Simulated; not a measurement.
# How long does r²SCAN take for Be3S5?

The system is a crystal of composition Be3S5. A run at the r²SCAN level (8 atoms, 12×12×12 k mesh) took 2.8 min, on 1 thread of an Intel Xeon at 2.5 GHz (Skylake/Cascade Lake). Every run below took under ten minutes.

Cell: 8 atoms, space group I-4m2, edges of 11.206 Å, angles of 161.7°, 161.7° and 26.1°, 17.42 Å³ per atom. Single points with forces and stress, computed with an electronic-structure code. Settings: a 12×12×12 k mesh; no spin polarisation. Each run used 1 thread of an Intel Xeon at 2.5 GHz (Skylake/Cascade Lake).
- PBE (plane waves to 420 eV with PAW; also bands on a path, DOS, Bader charges, populations and fields on a grid): 8.3 min; no gap, pressure 0.0 GPa, largest force 0.001 eV/Å
- r²SCAN (plane waves to 500 eV with PAW): 2.8 min; gap 0.18 eV, pressure −0.9 GPa, largest force 0.291 eV/Å

No cost ratio is given, since the runs differ in settings.

The r²SCAN run was launched with `dft run input.yaml --threads 1 --pin off --max-ram 2560MiB --backend cpu --events-out ev --progress --plain --runs-dir out`.

Each time is the wall time of a single run on a host shared with other jobs, which makes it rough. The times of the program are those of a development build of December 2026. Gaps are read on the k mesh, which can miss the band edges. Results belong to these settings; their convergence is not shown here.
